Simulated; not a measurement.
# Timings for AlNH4SF2: HF and r²SCAN

AlNH4SF2 has 9 atoms, and is taken here as neutral and with spin multiplicity 1. A geometry optimisation at the r²SCAN-D4/def2-SVP level (98 basis functions) took 24 s, on 4 threads of an Arm Neoverse V1. Every run below took under a minute.

Neighbour distances at the start: Al–S 2.24 Å, Al–F 1.65 to 1.66 Å, S–H 1.35 Å, N–H 1.02 to 1.04 Å. No bond of normal length joins AlHSF2 and NH3, which come within 2.61 Å. Geometry optimisation, computed with an electronic-structure code. Settings: def2-SVP (98 functions). r²SCAN-D4 took 24 s on 4 threads of an Arm Neoverse V1. Result: energy −897.15079 hartree, dipole 6.21 D.

Neighbour distances at the start: Al–S 2.24 Å, Al–F 1.63 Å, S–H 1.33 Å, N–H 1.00 to 1.03 Å. No bond of normal length joins AlHSF2 and NH3, which come within 2.62 Å. Geometry optimisation, run with an electronic-structure code. Settings: 6-31G* (91 functions). HF took 53 s on 1 thread of an Arm Neoverse N1. Result: energy −895.32441 hartree, dipole 6.57 D.

The r²SCAN-D4/def2-SVP run was launched with `dft run input.yaml --threads 4 --pin off --max-ram 5120MiB --backend cpu --events-out ev --progress --plain --runs-dir out`.

Times are wall-clock times, each measured once on a shared host, where other jobs can slow it. The program was a development build of December 2026, and later builds may differ in speed. Unless noted, its times include a search for a lower state from other starts. Results belong to these settings; their convergence is not shown here.
